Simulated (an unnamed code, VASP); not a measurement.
# Rb2PdHgCl6: PBE and r²SCAN

The system is a crystal of composition Rb2PdHgCl6. A relaxation of cell and atoms at the r²SCAN+U level (10 atoms, 6×6×6 k mesh) finished in 8.6 min in the unnamed code, on 2 threads of an Arm Neoverse N1, building on an earlier run.

Starting cell: 10 atoms, space group I4/mmm, edges of 7.349, 7.349 and 7.477 Å, angles of 60.6°, 60.6° and 90°, 29.04 Å³ per atom. Relaxation of cell and atoms, computed with the unnamed code. Further output: DOS, populations and fields on a grid. Settings: plane waves to 500 eV with PAW; a 6×6×6 k mesh; no spin polarisation; started from an earlier run. r²SCAN+U (U = 3.69 eV on Pd) took 8.6 min on 2 threads of an Arm Neoverse N1. Result: relaxed volume 29.25 Å³/atom, gap 1.99 eV.

Another cell: 10 atoms, space group I4/mmm, edges of 7.459, 7.459 and 7.589 Å, angles of 60.6°, 60.6° and 90°, 30.36 Å³ per atom. Single point with forces and stress, computed with VASP 6.6.1. Settings: plane waves to 630 eV with PAW (Cl, Hg_sv_GW, Pd_sv_GW, Rb_sv); a 5×5×5 k mesh; no spin polarisation; PBE. Result: gap 1.50 eV, pressure 1.0 GPa, largest force 0.463 eV/Å.

The r²SCAN+U run was launched with `dft run input.yaml --threads 2 --pin off --max-ram 2560MiB --backend cpu --events-out ev --progress --plain --runs-dir out`.

Times are wall-clock times, each measured once on a shared host, where other jobs can slow it. The times of the unnamed code are those of a development build of December 2026. Gaps are read on the k mesh, which can miss the band edges. The results hold for the settings shown, and need not be converged.
